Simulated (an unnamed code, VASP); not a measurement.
# CdPbS3: results and run times by method

The system is a crystal of composition CdPbS3. A relaxation of cell and atoms at the r²SCAN+rVV10 level (10 atoms, 4×4×4 k mesh) finished in 33 s in the unnamed code, on 4 threads of an AMD EPYC 9R45 (Zen 5).

Starting cell: 10 atoms, space group R3c, edges of 7.130 Å, angles of 56.1°, 23.34 Å³ per atom. Relaxation of cell and atoms, run with the unnamed code. Settings: plane waves to 500 eV with PAW; a 4×4×4 k mesh; no spin polarisation. r²SCAN+rVV10 took 33 s on 4 threads of an AMD EPYC 9R45 (Zen 5). Result: relaxed volume 23.56 Å³/atom, no gap.

The cell is the same as at the start above. Single point with forces and stress, run with VASP 6.6.1. Settings: plane waves to 500 eV with PAW (Cd, Pb_d, S); a 4×4×4 k mesh; no spin polarisation; PBEsol. Result: no gap, pressure 0.2 GPa, largest force 0.024 eV/Å.

A busy host probably lengthened the run of PBEsol.

The r²SCAN+rVV10 run was launched with `dft run input.yaml --threads 4 --pin off --max-ram 4608MiB --backend cpu --events-out ev --progress --plain --runs-dir out`.

Times are wall-clock times, each measured once on a shared host, where other jobs can slow it. The times of the unnamed code are those of a development build of December 2026. The results hold for the settings shown, and need not be converged.
